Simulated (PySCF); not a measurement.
# C5H7B at 4 levels of theory: results, times and hardware

C5H7B has 13 atoms, and is taken here as neutral and with spin multiplicity 1. An NMR calculation at the B3LYP/pcSseg-1 level (137 basis functions) needed 7.4 s in PySCF, on 1 thread of an Intel Xeon 6975P-C (Granite Rapids). Every run below took under a minute.

Neighbour distances: C–C 1.40 to 1.45 Å, B–C 1.72 to 1.74 Å, C–H 1.09 Å, B–H 1.20 to 1.21 Å. NMR calculations, run with PySCF 2.14.0 (with in-house routines). Settings: pcSseg-1 (137 functions); density fitting.
- BLYP: 11 s on 1 thread of an Intel Xeon 6975P-C (Granite Rapids); mean C shielding 48.8 ppm, mean H shielding 25.86 ppm, HOMO–LUMO gap 3.73 eV
- PBE: 11 s on 1 thread of an Intel Xeon 6975P-C (Granite Rapids); mean C shielding 53.6 ppm, mean H shielding 25.56 ppm, HOMO–LUMO gap 3.71 eV
- B3LYP: 7.4 s on 1 thread of an Intel Xeon 6975P-C (Granite Rapids); mean C shielding 50.9 ppm, mean H shielding 25.88 ppm, HOMO–LUMO gap 5.30 eV
- PBE0: 11 s on 1 thread of an Arm Neoverse V1; mean C shielding 56.2 ppm, mean H shielding 25.65 ppm, HOMO–LUMO gap 5.68 eV

With matching settings and hardware, B3LYP took about 0.65 times as long as PBE. A ratio under one can come from fewer iterations or a quieter host. No ratio to PBE is drawn for PBE0, since the runs differ in hardware.

Times are wall-clock times, each measured once on a host shared with other jobs, which makes it rough. Results belong to these settings; their convergence is not shown here.
